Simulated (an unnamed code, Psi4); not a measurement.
CCuO at 14 levels of theory: results, times and hardware

CCuO has 3 atoms, and is taken here as neutral and with spin multiplicity 4, which need not be its ground state. A run at the CCSDT(Q)/def2-SVP level (59 basis functions) took 25 s in the unnamed code, on one NVIDIA H100 GPU and 2 threads of an AMD EPYC 7R13 (Zen 3).

Neighbour distances: Cu–C 1.92 Å, C–O 1.12 Å. Single points, computed with the unnamed code. Settings: def2-SVP (59 functions); unrestricted.

Method    Energy (hartree)  Correlation energy (hartree)  Wall time  Hardware                                            Notes
PBE       −1752.95760       –                             15 s       1 thread, AMD EPYC 7R13 (Zen 3)
r²SCAN    −1753.26743       –                             20 s       1 thread, AMD EPYC 7R13 (Zen 3)
HF        −1751.25273       –                             6.0 s      1 thread, AMD EPYC 7R13 (Zen 3)
B3LYP     −1753.37948       –                             6.5 s      1 thread, AMD EPYC 7R13 (Zen 3)
HSE06     −1752.96028       –                             10 s       1 thread, AMD EPYC 7R13 (Zen 3)
ωB97M-V   −1753.20909       –                             23 s       1 thread, AMD EPYC 7R13 (Zen 3)
B2PLYP    −1752.89174       –                             6.5 s      1 thread, AMD EPYC 7R13 (Zen 3)                     11 frozen orbitals
RPA@PBE   −1751.95178       −0.78467                      13 s       1 thread, AMD EPYC 7R13 (Zen 3)                     11 frozen orbitals
CCSD(T)   −1751.76404       −0.51131                      34 s       1 thread, AMD EPYC 7R13 (Zen 3)                     11 frozen orbitals
CCSDT(Q)  −1751.76539       −0.51265                      25 s       1 × NVIDIA H100 + 2 threads, AMD EPYC 7R13 (Zen 3)  11 frozen orbitals

No ratio to PBE is drawn for the higher levels, because of different hardware or searches for a lower state. CCSDT(Q) lies 1.35 millihartree below CCSD(T).

Another geometry was used too. Neighbour distances: Cu–C 1.81 Å, C–O 1.20 Å. Single points, computed with Psi4 1.11. Settings: aug-cc-pVDZ (105 functions); unrestricted.

Method      Energy (hartree)  Correlation energy (hartree)  Dipole (D)  Hardware                                       Notes
PBE         −1753.36945       –                             0.74        1 thread, Intel Xeon 6975P-C (Granite Rapids)  also forces
DSD-PBEP86  −1752.93518       –                             –           1 thread, AMD EPYC 9R45 (Zen 5)                7 frozen orbitals
MP3         −1752.24526       −0.77189                      –           1 thread, AMD EPYC 9R45 (Zen 5)                7 frozen orbitals

Another geometry was used too. Neighbour distances: Cu–C 1.87 Å, C–O 1.17 Å. Single points, run with the unnamed code. Settings: def2-TZVP (107 functions); unrestricted; no search from other starts; started from an earlier run. Hardware for each run: 4 threads of an Arm Neoverse V2.

Method  Energy (hartree)  Correlation energy (hartree)  Wall time  Notes
PBE-D4  −1753.35651       –                             3.0 s
MP2     −1752.30654       −0.67617                      12 s       11 frozen orbitals

No cost ratio is given, because of a start from an earlier run.

The CCSDT(Q)/def2-SVP run was launched with:
    dft run in.yaml --threads 2 --pin off --events-out ev --progress --plain --max-ram 23808MiB --backend cuda --devices 0, --max-vram 18GiB

Each time is the wall time of a single run on a host shared with other jobs, which makes it rough. Other jobs may have used the GPU too. The unnamed code was a development build of December 2026, and later builds may differ in speed. Unless noted, its times include a search for a lower state from other starts. The results hold for the settings shown, and need not be converged.
